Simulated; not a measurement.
# Timings for C2H4Si2: PBE, PBE0 and more

C2H4Si2 (SMILES [SiH]#CC=[SiH2]) has 8 atoms, and is taken here as neutral and with spin multiplicity 1. A geometry optimisation at the PBE0-D4/def2-TZVP level (160 basis functions) finished in 2.6 min, on 2 threads of an Arm Neoverse N1. Every run below took under five minutes.

Neighbour distances at the start: Si–C 1.71 to 1.78 Å, C–C 1.40 Å, Si–H 1.45 to 1.46 Å, C–H 1.09 Å. Geometry optimisations, computed with an electronic-structure code.

| Method | Basis | Energy (hartree) | Dipole (D) | Wall time | Hardware | Notes |
| --- | --- | --- | --- | --- | --- | --- |
| PBE | 6-31G* (76 functions) | −657.05299 | 2.33 | 25 s | 2 threads, AMD EPYC 9R45 (Zen 5) | unrestricted |
| B3LYP-D4 | def2-SVP (84 functions) | −657.29703 | 2.16 | 85 s | 1 thread, Arm Neoverse V1 |  |
| PBE0-D4 | def2-TZVP (160 functions) | −657.20136 | 2.20 | 2.6 min | 2 threads, Arm Neoverse N1 |  |

No ratio to PBE/6-31G* is drawn for B3LYP-D4/def2-SVP or PBE0-D4/def2-TZVP, since the runs differ in hardware and settings.

The PBE0-D4/def2-TZVP run was launched with `dft run in.yaml --threads 2 --pin off --events-out ev --progress --plain --max-ram 4352MiB`.

Each time is the wall time of a single run on a shared host, where other jobs can slow it. The times of the program are those of a development build of December 2026. Unless noted, its times include a search for a lower state from other starts. Results belong to these settings; their convergence is not shown here.
